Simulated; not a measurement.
# How long does PBE0 take for Ge20H30?

Ge20H30 has 50 atoms, and is taken here with a charge of −1 and with spin multiplicity 2. A run at the PBE0-D4/def2-TZVP level (1140 basis functions) needed 28 s, on one NVIDIA H100 GPU and 11 threads of an AMD EPYC 7R13 (Zen 3).

Neighbour distances: Ge–Ge 2.45 to 2.46 Å, Ge–H 1.55 to 1.56 Å. Single points, run with an electronic-structure code. Settings: def2-TZVP (1140 functions); unrestricted; no search from other starts; density fitting. Each one ran with one NVIDIA H100 GPU and 11 threads of an AMD EPYC 7R13 (Zen 3).

| Method | Energy (hartree) | Wall time | Notes |
| --- | --- | --- | --- |
| PBE-D4 | −41552.33815 | 11 s | started from an earlier run |
| BHLYP-D4 | −41558.26842 | 44 s | started from an earlier run |
| PBE0-D4 | −41553.44051 | 28 s |  |

No ratio to PBE-D4 is drawn for BHLYP-D4 or PBE0-D4, because of different settings or a start from an earlier run. The highest filled level lies above zero in at least one run, where the extra charge is then held only by the finite basis.

The PBE0-D4 run was launched with `dft run in.yaml --threads 11 --pin off --events-out ev --progress --plain --max-ram 166912MiB --backend cuda --devices 0, --max-vram 75GiB`.

Each time is the wall time of a single run on a shared host, where other jobs can slow it. The program was a development build of December 2026, and later builds may differ in speed. The results hold for the settings shown, and need not be converged.
